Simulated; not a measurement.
# How long does CCSD(T) take for CdSi2NH6Cl?

CdSi2NH6Cl (SMILES [SiH3][N]([SiH3])[Cd][Cl]) has 11 atoms, and is taken here as neutral and with spin multiplicity 3, which need not be its ground state. A run at the CCSD(T)/def2-SVP level (129 basis functions) needed 2.7 min, on 2 threads of an Arm Neoverse V2. Every run below took under five minutes.

Neighbour distances: Cd–Cl 2.51 Å, Cd–N 2.34 Å, Si–N 1.77 Å, Si–H 1.49 to 1.50 Å. Single points, computed with an electronic-structure code. Settings: unrestricted; core potential. Hardware for each run: 2 threads of an Arm Neoverse V2.
- MP2 (def2-TZVPP, 297 functions; 16 frozen orbitals): 29 s; energy −1263.58052 hartree, correlation energy −1.31673 hartree
- CCSD(T) (def2-SVP, 129 functions; 16 frozen orbitals): 2.7 min; energy −1262.70347 hartree, correlation energy −0.90807 hartree

No cost ratio is given, since the runs differ in settings.

Another geometry was used too. Neighbour distances: Cd–Cl 2.26 Å, Cd–N 2.01 Å, Si–N 1.72 Å, Si–H 1.49 Å. Single point, run with an electronic-structure code. Settings: ANO-RCC-VTZP (284 functions); unrestricted. B3LYP took 79 s on 4 threads of an Arm Neoverse V1. Result: energy −6694.27427 hartree.

Another geometry was used too. Neighbour distances: Cd–Cl 2.55 Å, Cd–N 2.48 Å, Si–N 1.71 to 1.72 Å, Si–H 1.46 to 1.49 Å. Single point, run with an electronic-structure code. Settings: def2-SVP (129 functions); unrestricted; no search from other starts; core potential. r²SCAN-D4 took 6.0 s on 2 threads of an Arm Neoverse V2. Result: energy −1264.84243 hartree.

The CCSD(T)/def2-SVP run was launched with `dft run input.yaml --threads 2 --pin off --max-ram 6090MiB --events-out events.jsonl --progress --plain --runs-dir runs`.

Times are wall-clock times, each measured once on a host shared with other jobs, which makes it rough. The times of the program are those of a development build of December 2026. Unless noted, its times include a search for a lower state from other starts. Results belong to these settings; their convergence is not shown here.
